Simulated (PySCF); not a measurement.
# C5H5N2O: results and run times by method

C5H5N2O (SMILES [O-]Cc1cnccn1) has 13 atoms, and is taken here with a charge of −1 and with spin multiplicity 1. An NMR calculation at the PBE0/pcSseg-1 level (161 basis functions) took 15 s in PySCF, on 1 thread of an Arm Neoverse V1.

Neighbour distances: C–O 1.32 Å, C–N 1.33 to 1.34 Å, C–C 1.39 to 1.52 Å, C–H 1.09 to 1.14 Å. NMR calculation, run with PySCF 2.14.0 (with in-house routines). Settings: pcSseg-1 (161 functions); density fitting. PBE0 took 15 s on 1 thread of an Arm Neoverse V1. Result: mean C shielding 41.9 ppm, mean H shielding 23.75 ppm, HOMO–LUMO gap 2.73 eV.

The geometry is the same as above. Single point, run with PySCF 2.14.0 (with in-house routines). Settings: ma-def2-SVP (169 functions); density fitting; continuum solvent, dichloromethane. ωB97X-D3(BJ) took 8.4 s on 1 thread of an Arm Neoverse V1. Result: energy −378.21987 hartree, HOMO–LUMO gap 8.39 eV.

Each time is the wall time of a single run on a shared host, where other jobs can slow it. The results hold for the settings shown, and need not be converged.
